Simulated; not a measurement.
# Sc4BP3: results and run times by method

The system is a crystal of composition Sc4BP3. A run at the r²SCAN level (8 atoms, 6×8×6 k mesh) took 9.2 min, on 1 thread of an Arm Neoverse V2.

Cell: 8 atoms, space group Pm, edges of 5.309, 3.870 and 6.771 Å, angles of 90°, 90.2° and 90°, 17.39 Å³ per atom. Single points with forces, stress, bands on a path, DOS, Bader charges, populations and fields on a grid, run with an electronic-structure code. Settings: a 6×8×6 k mesh; no spin polarisation. Each one ran with 1 thread of an Arm Neoverse V2.

| Method | Basis | Gap (eV) | Pressure (GPa) | Largest force (eV/Å) | Wall time |
| --- | --- | --- | --- | --- | --- |
| PBE | PAW, 420 eV | none | 0.0 | 0.008 | 5.4 min |
| r²SCAN | PAW, 500 eV | none | 0.0 | 0.054 | 9.2 min |

No ratio is drawn from the two times, since the runs differ in settings.

The r²SCAN run was launched with `dft run input.yaml --threads 1 --pin off --max-ram 2560MiB --backend cpu --events-out ev --progress --plain --runs-dir out`.

Times are wall-clock times, each measured once on a shared host, where other jobs can slow it. The program was a development build of December 2026, and later builds may differ in speed. Results belong to these settings; their convergence is not shown here.
